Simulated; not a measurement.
# How long does HSE06 take for Al48O71F?

The system is a supercell of composition Al48O71F. A run at the HSE06 level (120 atoms, 1×1×1 shifted k mesh) needed 72 s, on one NVIDIA GB300 GPU and 8 threads of an Arm Neoverse V2.

Cell: 120 atoms, edges of 9.548, 9.548 and 13.014 Å, angles of 90°, 90° and 120°, 8.56 Å³ per atom. Single point with forces, populations and analysis of states, computed with an electronic-structure code. Settings: plane waves to 420 eV with PAW; a 1×1×1 shifted k mesh; spin-polarised; symmetry off. HSE06 took 72 s on one NVIDIA GB300 GPU and 8 threads of an Arm Neoverse V2. Result: gap 0.38 eV, largest force 0.196 eV/Å, net moment 1.00 μB.

At one k point in this cell, the results of HSE06 may be off.

Starting cell: 120 atoms, edges of 9.548, 9.548 and 13.014 Å, angles of 90°, 90° and 120°, 8.56 Å³ per atom. Its atoms' positions may differ from those above. Relaxation of the atoms, computed with an electronic-structure code. Further output: populations. Settings: plane waves to 420 eV with PAW; a 1×1×1 shifted k mesh; spin-polarised; symmetry off. PBEsol took 11 s on one NVIDIA GB300 GPU and 8 threads of an Arm Neoverse V2. Result: gap 0.06 eV, net moment 0.90 μB.

The HSE06 run was launched with `dft run in.yaml --threads 8 --pin off --max-ram 118750MiB --runs-dir r --events-out ev --progress --plain --backend cuda --devices 0,`.

Times are wall-clock times, each measured once on a shared host, where other jobs can slow it. Other jobs may have used the GPU too. The times of the program are those of a development build of December 2026. With spin, its times can include a search for a lower state. Gaps lie between the cell's highest filled and lowest empty level on the k mesh. The 1×1×1 mesh is coarse, and a denser one would cost more. The results hold for the settings shown, and need not be converged.
